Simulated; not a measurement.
# The cost of calculations on C4Y

C4Y has 5 atoms, and is taken here with a charge of +1 and with spin multiplicity 1. A run at the CCSD(T)/def2-TZVPP level (180 basis functions) took 38 s, on 4 threads of an Intel Xeon Platinum 8259CL (Cascade Lake), building on an earlier run. Every run below took under a minute.

Neighbour distances: Y–C 2.12 to 3.28 Å, C–C 1.32 to 1.46 Å. Single points, run with an electronic-structure code. Settings: no search from other starts. Each one ran with 4 threads of an Intel Xeon Platinum 8259CL (Cascade Lake).

| Method | Basis | Energy (hartree) | Correlation energy (hartree) | HOMO–LUMO gap (eV) | Wall time | Notes |
| --- | --- | --- | --- | --- | --- | --- |
| BLYP-D4 | def2-TZVP (164 functions) | −190.21469 | – | 1.09 | 2.4 s | core potential; started from an earlier run |
| PBE-D4 | def2-TZVP (164 functions) | −190.09561 | – | 1.31 | 2.7 s | core potential; started from an earlier run; also forces |
| r²SCAN-D4 | def2-TZVP (164 functions) | −190.19988 | – | 1.67 | 3.1 s | core potential; started from an earlier run |
| HF | STO-3G (47 functions) | −3446.58160 | – | 6.90 | 0.45 s |  |
| LC-ωPBE | def2-TZVP (164 functions) | −190.13417 | – | 6.98 | 2.4 s | core potential; started from an earlier run |
| PBE0-D4 | def2-TZVP (164 functions) | −190.07541 | – | 2.87 | 3.4 s | core potential; started from an earlier run |
| r²SCAN0-D4 | def2-TZVP (164 functions) | −190.14355 | – | 3.29 | 3.3 s | core potential; started from an earlier run |
| MP2 | def2-TZVP (164 functions) | −189.68957 | −0.77552 | – | 2.7 s | 4 frozen orbitals; core potential; started from an earlier run |
| CCSD(T) | def2-TZVPP (180 functions) | −189.76708 | −0.85172 | – | 38 s | 4 frozen orbitals; core potential; started from an earlier run |

No ratio to PBE-D4/def2-TZVP is drawn for the higher levels, since the runs differ in settings.

The CCSD(T)/def2-TZVPP run was launched with `dft run in.yaml --threads 4 --pin off --events-out ev --progress --plain --max-ram 4787MiB`.

Times are wall-clock times, each measured once on a shared host, where other jobs can slow it. The times of the program are those of a development build of December 2026. Results belong to these settings; their convergence is not shown here.
